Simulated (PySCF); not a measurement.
# C5H9BO2: results and run times by method

C5H9BO2 (SMILES OB(O)C1C=CCC1) has 17 atoms, and is taken here as neutral and with spin multiplicity 1. An NMR calculation at the HSE06/pcSseg-1 level (181 basis functions) finished in 34 s in PySCF, on 1 thread of an Arm Neoverse V1. Every run below took under a minute.

Neighbour distances include: B–O 1.35 to 1.36 Å, C–C 1.32 to 1.54 Å, B–C 1.61 Å, O–H 0.96 Å. NMR calculations, run with PySCF 2.14.0 (with in-house routines). Settings: pcSseg-1 (181 functions); density fitting; continuum solvent, cyclohexane. Each one ran with 1 thread of an Arm Neoverse V1.
- HSE06: 34 s; mean C shielding 110.5 ppm, mean H shielding 28.28 ppm, HOMO–LUMO gap 6.45 eV
- WP04: 24 s; mean C shielding 98.6 ppm, mean H shielding 28.70 ppm, HOMO–LUMO gap 6.31 eV

Times are wall-clock times, each measured once on a host shared with other jobs, which makes it rough. Results belong to these settings; their convergence is not shown here.
